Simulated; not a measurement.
# What HF and r²SCAN cost for C3H2OZn

C3H2OZn has 7 atoms, and is taken here as neutral and with spin multiplicity 1. A run at the r²SCAN-D4/def2-SVP level (97 basis functions) took 4.8 s, on 1 thread of an Intel Xeon at 2.5 GHz (Skylake/Cascade Lake). Every run below took under a minute.

Neighbour distances: Zn–C 2.37 Å, C–O 1.21 Å, C–C 1.39 to 1.45 Å, C–H 1.06 to 1.07 Å. Single points, run with an electronic-structure code. Hardware for each run: 1 thread of an Intel Xeon at 2.5 GHz (Skylake/Cascade Lake).

| Method | Basis | Energy (hartree) | Wall time | Notes |
| --- | --- | --- | --- | --- |
| r²SCAN-D4 | def2-SVP (97 functions) | −1969.49622 | 4.8 s | no search from other starts |
| HF | STO-3G (40 functions) | −1944.20941 | 10 s |  |

No cost ratio is given, since the runs differ in settings.

The r²SCAN-D4/def2-SVP run was launched with `dft run input.yaml --threads 1 --pin off --max-ram 2610MiB --events-out events.jsonl --progress --plain --runs-dir runs`.

Each time is the wall time of a single run on a host shared with other jobs, which makes it rough. The times of the program are those of a development build of December 2026. Unless noted, its times include a search for a lower state from other starts. Results belong to these settings; their convergence is not shown here.
